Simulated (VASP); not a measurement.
How long does HSE06 take for CoAl2O4?

The system is a crystal of composition CoAl2O4. A run at the HSE06 level (14 atoms, 3×3×3 k mesh) needed 27 min in VASP, with 4 MPI ranks on an Intel Xeon Platinum 8375C (Ice Lake).

Cell: 14 atoms, space group Fd-3m, edges of 5.714 Å, angles of 60°, 9.42 Å³ per atom. Single points with forces, stress and populations, computed with VASP 6.6.1. Settings: spin-polarised.

Method  Basis                    k mesh  Gap (eV)  Pressure (GPa)  Largest force (eV/Å)  Net moment (μB)  Wall time  Hardware                                               Notes
PBE+U   PAW (Al, Co, O), 520 eV  4×4×4   3.22      7.8             0.199                 6.00             2.9 min    1 MPI rank, Intel Xeon Platinum 8259CL (Cascade Lake)  U = 3.3 eV on Co
r²SCAN  PAW (Al, Co, O), 580 eV  5×5×5   2.10      0.5             0.023                 6.00             15 min     1 MPI rank, AMD EPYC (Zen 5)                           also field gradients
HSE06   PAW (Al, Co, O), 520 eV  3×3×3   4.89      1.4             0.004                 6.00             27 min     4 MPI ranks, Intel Xeon Platinum 8375C (Ice Lake)      PRECFOCK = Fast; also field gradients

No ratio to PBE+U is drawn for r²SCAN or HSE06, since the runs differ in hardware and settings. The times of r²SCAN and HSE06 include a first step with PBE, which took 4.5 min and 34 s. A busy host probably lengthened the run of HSE06.

Each step of the HSE06 run was launched with:
    mpirun -np 4 vasp_std > vasp.out

Times are wall-clock times, each measured once on a host shared with other jobs, which makes it rough. Gaps are read on the k mesh, which can miss the band edges. The results hold for the settings shown, and need not be converged.
